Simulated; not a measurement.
# The cost of calculations on BSnSiCl

BSnSiCl (SMILES Cl[B]1[Si]#[Sn]1) has 4 atoms, and is taken here as neutral and with spin multiplicity 1. A run at the CCSD(T)/def2-TZVPP level (165 basis functions) finished in 37 s, on 1 thread of an Intel Xeon 6975P-C (Granite Rapids). Every run below took under a minute.

Neighbour distances: Sn–Si 2.50 Å, B–Sn 2.54 Å, B–Cl 1.72 Å, B–Si 1.85 Å. Single points, computed with an electronic-structure code. Settings: core potential. Hardware for each run: 1 thread of an Intel Xeon 6975P-C (Granite Rapids).
- PBE0 (def2-TZVPD, 182 functions; also forces): 6.3 s; energy −988.56526 hartree, HOMO–LUMO gap 2.79 eV, dipole 1.52 D
- CCSD(T) (def2-TZVPP, 165 functions; 15 frozen orbitals): 37 s; energy −987.21696 hartree, correlation energy −0.75271 hartree

No ratio is drawn from the two times, since the runs differ in settings.

Another geometry was used too. Neighbour distances: Sn–Si 2.44 Å, B–Sn 2.69 Å, B–Cl 1.69 Å, B–Si 1.84 Å. Single point, computed with an electronic-structure code. Settings: def2-SVP (76 functions); no search from other starts; core potential. r²SCAN-D4 took 1.4 s on 1 thread of an Intel Xeon 6975P-C (Granite Rapids). Result: energy −988.58510 hartree, HOMO–LUMO gap 1.69 eV.

The CCSD(T)/def2-TZVPP run was launched with `dft run input.yaml --threads 1 --pin off --max-ram 2610MiB --events-out events.jsonl --progress --plain --runs-dir runs`.

Times are wall-clock times, each measured once on a host shared with other jobs, which makes it rough. The program was a development build of December 2026, and later builds may differ in speed. Unless noted, its times include a search for a lower state from other starts. Results belong to these settings; their convergence is not shown here.
